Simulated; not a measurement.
# Timings for Si2HOCl: HF and r²SCAN

Si2HOCl (SMILES Cl[SiH]1O[Si]1) has 5 atoms, and is taken here as neutral and with spin multiplicity 3, which need not be its ground state. A run at the r²SCAN-D4/def2-SVP level (73 basis functions) took 1.2 s, on 1 thread of an AMD EPYC 9R45 (Zen 5). Every run below took under ten seconds.

Neighbour distances: Si–Cl 2.03 Å, Si–Si 2.37 Å, Si–O 1.57 to 2.05 Å, Si–H 1.45 Å. Single points, computed with an electronic-structure code. Settings: unrestricted. Hardware for each run: 1 thread of an AMD EPYC 9R45 (Zen 5).

| Method | Basis | Energy (hartree) | Wall time | Notes |
| --- | --- | --- | --- | --- |
| r²SCAN-D4 | def2-SVP (73 functions) | −1114.49136 | 1.2 s | no search from other starts |
| HF | STO-3G (33 functions) | −1100.14193 | 0.22 s |  |

No ratio is drawn from the two times, since the runs differ in settings.

The r²SCAN-D4/def2-SVP run was launched with `dft run input.yaml --threads 1 --pin off --max-ram 2610MiB --events-out events.jsonl --progress --plain --runs-dir runs`.

Times are wall-clock times, each measured once on a host shared with other jobs, which makes it rough. The program was a development build of December 2026, and later builds may differ in speed. Unless noted, its times include a search for a lower state from other starts. The results hold for the settings shown, and need not be converged.
